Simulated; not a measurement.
# The cost of calculations on CH4S2Se

CH4S2Se (SMILES CS[SeH]=S) has 8 atoms, and is taken here as neutral and with spin multiplicity 1. A run at the r²SCAN-D4/def2-SVP level (102 basis functions) took 2.0 s, on 2 threads of an Intel Xeon at 2.7 GHz. Every run below took under ten seconds.

Neighbour distances: Se–S 2.04 to 2.31 Å, C–S 1.80 Å, Se–H 1.52 Å, C–H 1.08 to 1.10 Å. Single points, computed with an electronic-structure code. Hardware for each run: 2 threads of an Intel Xeon at 2.7 GHz.

| Method | Basis | Energy (hartree) | Wall time | Notes |
| --- | --- | --- | --- | --- |
| r²SCAN-D4 | def2-SVP (102 functions) | −3237.76876 | 2.0 s | no search from other starts |
| HF | STO-3G (45 functions) | −3199.53769 | 0.43 s |  |

No cost ratio is given, since the runs differ in settings.

The r²SCAN-D4/def2-SVP run was launched with `dft run input.yaml --threads 2 --pin off --max-ram 4350MiB --events-out events.jsonl --progress --plain --runs-dir runs`.

Times are wall-clock times, each measured once on a shared host, where other jobs can slow it. The times of the program are those of a development build of December 2026. Unless noted, its times include a search for a lower state from other starts. Results belong to these settings; their convergence is not shown here.
